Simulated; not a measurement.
# What r²SCAN and CCSD(T) cost for CH3LiN

CH3LiN has 6 atoms, and is taken here with a charge of −1 and with spin multiplicity 1. A run at the CCSD(T)/def2-TZVPPD level (147 basis functions) took 28 s, on 1 thread of an Intel Xeon at 2.5 GHz (Skylake/Cascade Lake).

Neighbour distances include: C–N 1.28 Å, Li–N 2.03 Å, Li–C 2.03 Å, N–H 1.04 Å. Single points, computed with an electronic-structure code. Each run used 1 thread of an Intel Xeon at 2.5 GHz (Skylake/Cascade Lake).

| Method | Basis | Energy (hartree) | Wall time | Notes |
| --- | --- | --- | --- | --- |
| r²SCAN-D4 | def2-SVPD (76 functions) | −101.99636 | 3.3 s | no search from other starts |
| HF | STO-3G (18 functions) | −100.07594 | 0.38 s |  |

No cost ratio is given, since the runs differ in settings.

Another geometry was used too. Neighbour distances include: C–N 1.31 Å, Li–N 1.98 Å, Li–C 2.07 Å, N–H 1.05 Å. Single point, run with an electronic-structure code. Settings: def2-TZVPPD (147 functions). CCSD(T) (2 frozen orbitals) took 28 s on 1 thread of an Intel Xeon at 2.5 GHz (Skylake/Cascade Lake). Result: energy −101.97130 hartree, correlation energy −0.48567 hartree.

The CCSD(T)/def2-TZVPPD run was launched with `dft run input.yaml --threads 1 --pin off --max-ram 2610MiB --events-out events.jsonl --progress --plain --runs-dir runs`.

Each time is the wall time of a single run on a shared host, where other jobs can slow it. The times of the program are those of a development build of December 2026. Unless noted, its times include a search for a lower state from other starts. The results hold for the settings shown, and need not be converged.
